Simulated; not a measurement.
# CH2FSSn: results and run times by method

CH2FSSn (SMILES F[CH]1[S][SnH]1) has 6 atoms, and is taken here as neutral and with spin multiplicity 2. A run at the r²SCAN-D4/def2-SVP level (82 basis functions) took 11 s, on 1 thread of an AMD EPYC (Zen 3). Every run below took under a minute.

Neighbour distances include: Sn–S 2.54 Å, Sn–C 2.44 Å, C–S 1.73 Å, C–F 1.34 Å. Single points, computed with an electronic-structure code. Settings: unrestricted. Each run used 1 thread of an AMD EPYC (Zen 3).
- r²SCAN-D4 (def2-SVP, 82 functions; no search from other starts; core potential): 11 s; energy −751.34930 hartree
- HF (STO-3G, 48 functions): 7.5 s; energy −6493.00115 hartree

No cost ratio is given, since the runs differ in settings. ⟨S²⟩ of the unrestricted determinant reaches 0.90, against 0.75 for a pure spin state.

The r²SCAN-D4/def2-SVP run was launched with `dft run input.yaml --threads 1 --pin off --max-ram 2610MiB --events-out events.jsonl --progress --plain --runs-dir runs`.

Each time is the wall time of a single run on a host shared with other jobs, which makes it rough. The program was a development build of December 2026, and later builds may differ in speed. Unless noted, its times include a search for a lower state from other starts. Results belong to these settings; their convergence is not shown here.
